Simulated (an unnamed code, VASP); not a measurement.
# Timings for BaHgSn: PBE and r²SCAN

The system is a crystal of composition BaHgSn. A run at the r²SCAN level (6 atoms, 6×6×2 k mesh) took 7.5 min in VASP, with 1 MPI rank on an Intel Xeon Platinum 8375C (Ice Lake).

Cell: 6 atoms, space group P6_3/mmc, edges of 4.862, 4.862 and 9.721 Å, angles of 90°, 90° and 120°, 33.17 Å³ per atom. Single points with forces and stress, run with VASP 6.6.1. Settings: no spin polarisation. Each one ran with 1 MPI rank on an Intel Xeon Platinum 8375C (Ice Lake).

| Method | Basis | k mesh | Gap (eV) | Pressure (GPa) | Wall time | Notes |
| --- | --- | --- | --- | --- | --- | --- |
| PBE | PAW (Ba_sv, Hg, Sn_d), 400 eV | 7×7×3 | – | 2.7 | 84 s | also field gradients |
| r²SCAN | PAW (Ba_sv, Hg, Sn_d), 550 eV | 6×6×2 | none | 1.9 | 7.5 min | also fields on a grid |

No cost ratio is given, since the runs differ in settings. The time of r²SCAN includes a first step with PBE, which took 1.8 min.

The starting cell is the same as above. Relaxation of cell and atoms, computed with the unnamed code. Further output: fields on a grid. Settings: plane waves to 500 eV with PAW; a 9×9×4 k mesh; no spin polarisation; r²SCAN. Result: relaxed volume 34.22 Å³/atom, no gap.

Each step of the r²SCAN (VASP) run was launched with `mpirun -np 1 vasp_std > vasp.out`.

Times are wall-clock times, each measured once on a shared host, where other jobs can slow it. The results hold for the settings shown, and need not be converged.
